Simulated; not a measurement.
# What HF and r²SCAN cost for C4HFN2Se

C4HFN2Se (SMILES N#Cc1ncc(F)[se]1) has 9 atoms, and is taken here as neutral and with spin multiplicity 1. A run at the r²SCAN-D4/def2-SVP level (135 basis functions) needed 2.0 s, on 4 threads of an Arm Neoverse V1. Every run below took under ten seconds.

Neighbour distances include: C–Se 1.86 to 1.93 Å, C–F 1.33 Å, C–N 1.15 to 1.34 Å, C–C 1.37 to 1.40 Å. Single points, computed with an electronic-structure code. Each run used 4 threads of an Arm Neoverse V1.
- r²SCAN-D4 (def2-SVP, 135 functions; no search from other starts): 2.0 s; energy −2763.11362 hartree
- HF (STO-3G, 54 functions): 0.28 s; energy −2729.21152 hartree

No cost ratio is given, since the runs differ in settings.

The r²SCAN-D4/def2-SVP run was launched with `dft run input.yaml --threads 4 --pin off --max-ram 7830MiB --events-out events.jsonl --progress --plain --runs-dir runs`.

Each time is the wall time of a single run on a host shared with other jobs, which makes it rough. The program was a development build of December 2026, and later builds may differ in speed. Unless noted, its times include a search for a lower state from other starts. Results belong to these settings; their convergence is not shown here.
